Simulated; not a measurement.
# C2H10GeSi: results and run times by method

C2H10GeSi (SMILES C[SiH](C)[GeH3]) has 14 atoms, and is taken here as neutral and with spin multiplicity 3, which need not be its ground state. A run at the PBE0/def2-SVPD level (182 basis functions) finished in 3.5 min, on 2 threads of an AMD EPYC (Zen 3). Every run below took under five minutes.

Neighbour distances include: Ge–Si 2.38 Å, Si–C 1.89 Å, Ge–H 1.54 Å, Si–H 1.50 Å. Single point, run with an electronic-structure code. Settings: def2-SVPD (182 functions); unrestricted. PBE0 took 3.5 min on 2 threads of an AMD EPYC (Zen 3). Result: energy −2447.61635 hartree.

Another geometry was used too. Neighbour distances include: Ge–Si 2.35 Å, Si–C 1.90 Å, Ge–H 1.50 Å, Si–H 1.47 Å. Single point, computed with an electronic-structure code. Settings: def2-SVP (128 functions); unrestricted; no search from other starts. r²SCAN-D4 took 29 s on 2 threads of an AMD EPYC (Zen 3). Result: energy −2447.99991 hartree.

The PBE0/def2-SVPD run was launched with `dft run input.yaml --threads 2 --pin off --max-ram 4350MiB --events-out events.jsonl --progress --plain --runs-dir runs`.

Each time is the wall time of a single run on a host shared with other jobs, which makes it rough. The times of the program are those of a development build of December 2026. Unless noted, its times include a search for a lower state from other starts. Results belong to these settings; their convergence is not shown here.
